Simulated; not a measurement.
Timings for C2H5NSi: LDA, CCSD(T) and more

C2H5NSi (SMILES C#C[SiH2]N) has 9 atoms, and is taken here as neutral and with spin multiplicity 1. A run at the CCSD(T)/def2-TZVPP level (205 basis functions) finished in 61 s, on 2 threads of an Intel Xeon Platinum 8259CL (Cascade Lake).

Neighbour distances include: Si–N 1.71 Å, Si–C 1.84 Å, C–C 1.21 Å, Si–H 1.48 Å. Single points, computed with an electronic-structure code. Each one ran with 2 threads of an Intel Xeon Platinum 8259CL (Cascade Lake).

Method      Basis                       Energy (hartree)  Correlation energy (hartree)  HOMO–LUMO gap (eV)  Dipole (D)  Wall time  Notes
LDA         def2-TZVPP (205 functions)  −421.13458        –                             5.04                –           1.8 s
BLYP-D4     def2-TZVPP (205 functions)  −423.45604        –                             5.11                –           2.9 s
B97M-V      def2-TZVPP (205 functions)  −423.41279        –                             5.73                –           9.5 s
r²SCAN-D4   def2-TZVPP (205 functions)  −423.38798        –                             5.71                1.48        6.5 s      also forces
HSE06-D4    def2-TZVPP (205 functions)  −423.19606        –                             6.66                –           4.6 s
PBE0-D4     def2-TZVPP (205 functions)  −423.21053        –                             7.44                –           3.7 s
r²SCAN0-D4  def2-TZVPP (205 functions)  −423.36718        –                             7.84                –           6.5 s
B2PLYP      def2-TZVPP (205 functions)  −423.26502        –                             –                   –           8.0 s      8 frozen orbitals
MP2         def2-QZVPP (391 functions)  −422.76973        −0.68187                      –                   –           26 s       8 frozen orbitals
RPA@PBE     def2-TZVPP (205 functions)  −423.08804        −1.05875                      –                   –           7.5 s      8 frozen orbitals
CCSD(T)     def2-TZVPP (205 functions)  −422.77149        −0.69887                      –                   –           61 s       8 frozen orbitals

At the same numerical settings on the same kind of machine, B2PLYP/def2-TZVPP took about 4.6 times as long as LDA/def2-TZVPP, RPA@PBE/def2-TZVPP about 4.3 times and CCSD(T)/def2-TZVPP about 35 times. No ratio to LDA/def2-TZVPP is drawn for r²SCAN-D4/def2-TZVPP or MP2/def2-QZVPP, since the runs differ in settings.

The CCSD(T)/def2-TZVPP run was launched with:
    dft run in.yaml --threads 2 --pin off --events-out ev --progress --plain --max-ram 4352MiB

Times are wall-clock times, each measured once on a host shared with other jobs, which makes it rough. The times of the program are those of a development build of December 2026. Unless noted, its times include a search for a lower state from other starts. The results hold for the settings shown, and need not be converged.
